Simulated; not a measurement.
# How long does PBE0 take for Ga14P13H34?

Ga14P13H34 has 61 atoms, and is taken here with a charge of −1 and with spin multiplicity 3, which need not be its ground state. A run at the PBE0-D4/def2-SVP level (852 basis functions) finished in 54 s, on one NVIDIA H100 GPU and 11 threads of an AMD EPYC 7R13 (Zen 3). Every run below took under a minute.

Neighbour distances: Ga–P 2.34 to 2.45 Å, Ga–H 1.57 to 1.60 Å, P–H 1.43 to 1.44 Å. Single points, computed with an electronic-structure code. Settings: def2-SVP (852 functions); unrestricted; no search from other starts; density fitting. Each run used one NVIDIA H100 GPU and 11 threads of an AMD EPYC 7R13 (Zen 3).
- PBE-D4 (started from an earlier run): 26 s; energy −31395.81253 hartree
- PBE0-D4: 54 s; energy −31396.79930 hartree

No ratio is drawn from the two times, since the runs differ in settings. The highest filled level lies above zero in at least one run, where the extra charge is then held only by the finite basis.

The PBE0-D4 run was launched with `dft run in.yaml --threads 11 --pin off --events-out ev --progress --plain --max-ram 174080MiB --backend cuda --devices 0, --max-vram 75GiB`.

Times are wall-clock times, each measured once on a shared host, where other jobs can slow it. The program was a development build of December 2026, and later builds may differ in speed. The results hold for the settings shown, and need not be converged.
